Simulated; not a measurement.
# Si5: results and run times by method

Si5 has 5 atoms, and is taken here with a charge of +1 and with spin multiplicity 2. A run at the RPA@PBE/def2-TZVP level (185 basis functions) needed 5.0 s, on 4 threads of an Arm Neoverse V1, building on an earlier run. Every run below took under a minute.

Neighbour distances: Si–Si 2.25 to 2.37 Å. Single points, run with an electronic-structure code. Settings: unrestricted; no search from other starts. Each run used 4 threads of an Arm Neoverse V1.

| Method | Basis | Energy (hartree) | Correlation energy (hartree) | Wall time | Notes |
| --- | --- | --- | --- | --- | --- |
| PBE-D4 | def2-TZVP (185 functions) | −1446.45884 | – | 3.8 s | started from an earlier run; also forces |
| r²SCAN-D4 | def2-TZVP (185 functions) | −1447.02433 | – | 10 s | started from an earlier run |
| HF | 6-31G (65 functions) | −1444.03604 | – | 0.95 s |  |
| PBE0-D4 | def2-TZVP (185 functions) | −1446.56113 | – | 6.0 s | started from an earlier run |
| r²SCANh-D4 | def2-TZVP (185 functions) | −1447.01059 | – | 13 s | started from an earlier run |
| ωB97M-V | def2-TZVP (185 functions) | −1447.05028 | – | 45 s | started from an earlier run |
| MP2 | def2-TZVP (185 functions) | −1444.80031 | −0.48839 | 8.5 s | 25 frozen orbitals; started from an earlier run |
| RPA@PBE | def2-TZVP (185 functions) | −1445.13227 | −0.89143 | 5.0 s | 25 frozen orbitals; started from an earlier run |

No ratio to PBE-D4/def2-TZVP is drawn for the higher levels, since the runs differ in settings. ⟨S²⟩ of the unrestricted determinant reaches 2.04, against 0.75 for a pure spin state.

The RPA@PBE/def2-TZVP run was launched with `dft run in.yaml --threads 4 --pin off --events-out ev --progress --plain --max-ram 4787MiB`.

Each time is the wall time of a single run on a host shared with other jobs, which makes it rough. The times of the program are those of a development build of December 2026. Results belong to these settings; their convergence is not shown here.
